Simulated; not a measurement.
The cost of calculations on LiB3

The system is a crystal of composition LiB3. A relaxation of cell and atoms at the r²SCAN level (16 atoms, 6×6×8 k mesh) took 3.2 min, on 1 thread of an Arm Neoverse V1. Every run below took under five minutes.

Starting cell: 16 atoms, space group P4/mbm, edges of 5.956, 5.956 and 4.141 Å, angles of 90°, 9.18 Å³ per atom. Relaxations of cell and atoms, computed with an electronic-structure code. Settings: a 6×6×8 k mesh; no spin polarisation.

Method  Basis        Relaxed volume (Å³/atom)  Gap (eV)  Wall time  Hardware
PBE     PAW, 420 eV  9.29                      0.01      66 s       1 thread, Intel Xeon 6975P-C (Granite Rapids)
r²SCAN  PAW, 500 eV  9.20                      0.03      3.2 min    1 thread, Arm Neoverse V1

No cost ratio is given, since the runs differ in hardware and settings.

The r²SCAN run was launched with:
    dft run input.yaml --threads 1 --pin off --max-ram 2560MiB --backend cpu --events-out ev --progress --plain --runs-dir out

Times are wall-clock times, each measured once on a host shared with other jobs, which makes it rough. The times of the program are those of a development build of December 2026. Gaps are read on the k mesh, which can miss the band edges. Results belong to these settings; their convergence is not shown here.
